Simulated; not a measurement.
# CH7NOSSi: results and run times by method

CH7NOSSi (SMILES NC(O)S[SiH3]) has 12 atoms, and is taken here as neutral and with spin multiplicity 1. A run at the CCSD(T)/def2-TZVPP level (275 basis functions) finished in 1.9 min, on 4 threads of an Intel Xeon Platinum 8488C (Sapphire Rapids). Every run below took under five minutes.

Neighbour distances include: Si–S 2.13 Å, C–S 1.85 Å, C–O 1.40 Å, C–N 1.42 Å. Single points, run with an electronic-structure code. Hardware for each run: 4 threads of an Intel Xeon Platinum 8488C (Sapphire Rapids).

| Method | Basis | Energy (hartree) | Correlation energy (hartree) | HOMO–LUMO gap (eV) | Dipole (D) | Wall time | Notes |
| --- | --- | --- | --- | --- | --- | --- | --- |
| PBE-D4 | def2-TZVPP (275 functions) | −859.57328 | – | 5.08 | 2.13 | 2.1 s | also forces |
| r²SCAN-D4 | def2-TZVPP (275 functions) | −859.94390 | – | 5.67 | 2.15 | 3.3 s | also forces |
| B3LYP-D4 | def2-TZVPP (275 functions) | −860.14533 | – | 6.73 | 2.03 | 4.0 s | also forces |
| PBE0-D4 | def2-TZVPP (275 functions) | −859.64256 | – | 7.21 | – | 2.5 s |  |
| ωB97X-V | def2-TZVPP (275 functions) | −859.92789 | – | 11.61 | – | 6.0 s |  |
| B2PLYP | def2-TZVPP (275 functions) | −859.70667 | – | – | – | 4.6 s | 13 frozen orbitals |
| MP2 | def2-QZVPP (521 functions) | −858.85718 | −1.00240 | – | – | 21 s | 13 frozen orbitals |
| CCSD(T) | def2-TZVPP (275 functions) | −858.84652 | −1.02009 | – | – | 1.9 min | 13 frozen orbitals |

With matching settings and hardware, r²SCAN-D4/def2-TZVPP took about 1.6 times as long as PBE-D4/def2-TZVPP, and B3LYP-D4/def2-TZVPP about 1.9 times. No ratio to PBE-D4/def2-TZVPP is drawn for the other higher levels, since the runs differ in settings.

The CCSD(T)/def2-TZVPP run was launched with `dft run in.yaml --threads 4 --pin off --events-out ev --progress --plain --max-ram 10444MiB`.

Each time is the wall time of a single run on a shared host, where other jobs can slow it. The program was a development build of December 2026, and later builds may differ in speed. Unless noted, its times include a search for a lower state from other starts. The results hold for the settings shown, and need not be converged.
